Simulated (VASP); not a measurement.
# How long does r²SCAN take for B4Si3?

The system is a crystal of composition B4Si3. A run at the r²SCAN level (7 atoms, 8×8×8 k mesh) needed 3.3 min in VASP, with 1 MPI rank on an Intel Xeon. Every run below took under five minutes.

Cell: 7 atoms, space group P-43m, edges of 4.843 Å, angles of 90°, 16.23 Å³ per atom. Single points with forces, stress and fields on a grid, computed with VASP 6.6.1. Settings: an 8×8×8 k mesh; no spin polarisation.
- PBE (plane waves to 520 eV with PAW (B, Si)): 1.9 min with 1 MPI rank on an Intel Xeon Platinum 8259CL (Cascade Lake); no gap, pressure −0.1 GPa, largest force 0.002 eV/Å
- r²SCAN (plane waves to 550 eV with PAW (B, Si)): 3.3 min with 1 MPI rank on an Intel Xeon; no gap, pressure −1.4 GPa, largest force 0.038 eV/Å

No ratio is drawn from the two times, since the runs differ in hardware and settings. The time of r²SCAN includes a first step with PBE, which took 55 s.

Each step of the r²SCAN run was launched with `mpirun -np 1 vasp_std > vasp.out`.

Times are wall-clock times, each measured once on a shared host, where other jobs can slow it. Results belong to these settings; their convergence is not shown here.
